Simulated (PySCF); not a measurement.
# What KT3 and PBE0 cost for C5H10GeSi

C5H10GeSi (SMILES [SiH3]CC1=[CH][GeH2][CH]=C1) has 17 atoms, and is taken here as neutral and with spin multiplicity 1. An NMR calculation at the PBE0/pcSseg-1 level (200 basis functions) finished in 33 s in PySCF, on 1 thread of an Arm Neoverse V1. Every run below took under a minute.

Neighbour distances include: Ge–C 1.94 to 1.95 Å, Si–C 1.90 Å, C–C 1.35 to 1.50 Å, Ge–H 1.54 Å. NMR calculations, computed with PySCF 2.14.0 (with in-house routines). Settings: pcSseg-1 (200 functions); density fitting. Hardware for each run: 1 thread of an Arm Neoverse V1.

| Method | Mean C shielding (ppm) | Mean H shielding (ppm) | HOMO–LUMO gap (eV) | Wall time | Notes |
| --- | --- | --- | --- | --- | --- |
| KT3 | 71.9 | 27.00 | 3.36 | 46 s |  |
| PBE0 | 63.0 | 26.71 | 5.22 | 33 s | continuum solvent, methanol |

No cost ratio is given, since the runs differ in settings.

Each time is the wall time of a single run on a host shared with other jobs, which makes it rough. Results belong to these settings; their convergence is not shown here.
